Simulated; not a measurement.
# Timings for C3H10OSi2: r²SCAN, CCSD(T) and more

C3H10OSi2 (SMILES [SiH3]C1COC1[SiH3]) has 16 atoms, and is taken here as neutral and with spin multiplicity 1. A run at the CCSD(T)/def2-SVP level (142 basis functions) finished in 41 s, on 2 threads of an Arm Neoverse V2. Every run below took under a minute.

Neighbour distances include: Si–C 1.89 to 1.91 Å, C–O 1.44 to 1.46 Å, C–C 1.54 to 1.56 Å, Si–H 1.49 to 1.50 Å. Single points, run with an electronic-structure code. Hardware for each run: 2 threads of an Arm Neoverse V2.

| Method | Basis | Energy (hartree) | Correlation energy (hartree) | Wall time | Notes |
| --- | --- | --- | --- | --- | --- |
| MP2 | def2-TZVPP (348 functions) | −773.17915 | −0.99550 | 18 s | 14 frozen orbitals |
| CCSD(T) | def2-SVP (142 functions) | −772.66468 | −0.90615 | 41 s | 14 frozen orbitals |

No ratio is drawn from the two times, since the runs differ in settings.

Another geometry was used too. Neighbour distances include: Si–C 1.90 Å, C–O 1.42 to 1.45 Å, C–C 1.53 to 1.54 Å, Si–H 1.46 to 1.47 Å. Single point, run with an electronic-structure code. Settings: def2-SVP (142 functions); no search from other starts. r²SCAN-D4 took 4.2 s on 2 threads of an Arm Neoverse V2. Result: energy −773.98273 hartree, HOMO–LUMO gap 5.59 eV.

The CCSD(T)/def2-SVP run was launched with `dft run input.yaml --threads 2 --pin off --max-ram 5220MiB --events-out events.jsonl --progress --plain --runs-dir runs`.

Times are wall-clock times, each measured once on a shared host, where other jobs can slow it. The program was a development build of December 2026, and later builds may differ in speed. Unless noted, its times include a search for a lower state from other starts. Results belong to these settings; their convergence is not shown here.
